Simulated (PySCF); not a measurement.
# What KT2 and PBE0 cost for C4H9AlS

C4H9AlS (SMILES C#[C][AlH2-][S+](C)C) has 15 atoms, and is taken here as neutral and with spin multiplicity 1. An NMR calculation at the PBE0/def2-TZVP level (252 basis functions) finished in 29 s in PySCF, on 1 thread of an Arm Neoverse V2. Every run below took under a minute.

Neighbour distances include: Al–S 2.48 Å, C–S 1.81 Å, Al–C 1.96 Å, C–C 1.21 Å. NMR calculations with field gradients, computed with PySCF 2.14.0 (with in-house routines). Settings: density fitting. Each one ran with 1 thread of an Arm Neoverse V2.

| Method | Basis | Mean C shielding (ppm) | Mean H shielding (ppm) | HOMO–LUMO gap (eV) | Wall time | Notes |
| --- | --- | --- | --- | --- | --- | --- |
| KT2 | pcSseg-1 (161 functions) | 126.1 | 28.83 | 5.13 | 27 s | also fields on a grid |
| PBE0 | def2-TZVP (252 functions) | 125.9 | 29.16 | 7.21 | 29 s |  |

No cost ratio is given, since the runs differ in settings.

Each time is the wall time of a single run on a host shared with other jobs, which makes it rough. The results hold for the settings shown, and need not be converged.
